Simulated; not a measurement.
# Timings for CHAlB: r²SCAN, PBE0 and more

CHAlB (SMILES B=[C+][Al]) has 4 atoms, and is taken here with a charge of +1 and with spin multiplicity 1. A run at the PBE0/def2-TZVPD level (126 basis functions) finished in 1.2 s, on 2 threads of an Arm Neoverse V2.

Neighbour distances: Al–C 1.88 Å, B–C 1.37 Å, B–H 1.15 Å. Single points, run with an electronic-structure code. Each one ran with 1 thread of an Arm Neoverse V2.

| Method | Basis | Energy (hartree) | Wall time | Notes |
| --- | --- | --- | --- | --- |
| r²SCAN-D4 | def2-SVP (51 functions) | −305.30473 | 1.2 s | no search from other starts |
| HF | STO-3G (20 functions) | −300.97265 | 0.10 s |  |

No cost ratio is given, since the runs differ in settings.

Another geometry was used too. Neighbour distances: Al–C 1.81 Å, B–C 1.38 Å, B–H 1.17 Å. Single point, computed with an electronic-structure code. Settings: def2-TZVPD (126 functions). PBE0 took 1.2 s on 2 threads of an Arm Neoverse V2. Result: energy −305.34595 hartree.

The PBE0/def2-TZVPD run was launched with `dft run input.yaml --threads 2 --pin off --max-ram 4350MiB --events-out events.jsonl --progress --plain --runs-dir runs`.

Each time is the wall time of a single run on a shared host, where other jobs can slow it. The times of the program are those of a development build of December 2026. Unless noted, its times include a search for a lower state from other starts. The results hold for the settings shown, and need not be converged.
